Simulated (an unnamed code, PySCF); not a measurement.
# What r²SCAN and CCSD(T) cost for C5H10NO

C5H10NO (SMILES CC(=O)C1C[NH2+]C1) has 17 atoms, and is taken here with a charge of +1 and with spin multiplicity 1. A run at the CCSD(T)/def2-SVP level (148 basis functions) finished in 38 s in the unnamed code, on 4 threads of an Arm Neoverse V1.

Neighbour distances include: C–O 1.21 Å, C–N 1.51 Å, C–C 1.49 to 1.54 Å, N–H 1.03 to 1.04 Å. Single points, computed with the unnamed code. Hardware for each run: 4 threads of an Arm Neoverse V1.
- MP2 (def2-TZVPP, 357 functions; 7 frozen orbitals): 9.9 s; energy −325.61824 hartree, correlation energy −1.26346 hartree
- CCSD(T) (def2-SVP, 148 functions; 7 frozen orbitals): 38 s; energy −325.11946 hartree, correlation energy −1.13165 hartree

No cost ratio is given, since the runs differ in settings.

Another geometry was used too. Neighbour distances include: C–O 1.21 Å, C–N 1.49 Å, C–C 1.48 to 1.54 Å, N–H 1.02 to 1.04 Å. TDDFT calculation with polarisability, run with PySCF 2.14.0 (with in-house routines). Settings: def2-SVPD (223 functions); density fitting; PBE0 (6 singlets and 2 triplets). Result: lowest singlet excitation 4.57 eV, HOMO–LUMO gap 6.84 eV.

Neighbour distances include: C–O 1.21 Å, C–N 1.49 Å, C–C 1.48 to 1.54 Å, N–H 1.02 to 1.04 Å. Single point, computed with the unnamed code. Settings: def2-SVP (148 functions); no search from other starts. r²SCAN-D4 took 2.0 s on 4 threads of an Arm Neoverse V1. Result: energy −325.82867 hartree.

The CCSD(T)/def2-SVP run was launched with `dft run input.yaml --threads 4 --pin off --max-ram 7830MiB --events-out events.jsonl --progress --plain --runs-dir runs`.

Times are wall-clock times, each measured once on a shared host, where other jobs can slow it. The times of the unnamed code are those of a development build of December 2026. Unless noted, its times include a search for a lower state from other starts. The results hold for the settings shown, and need not be converged.
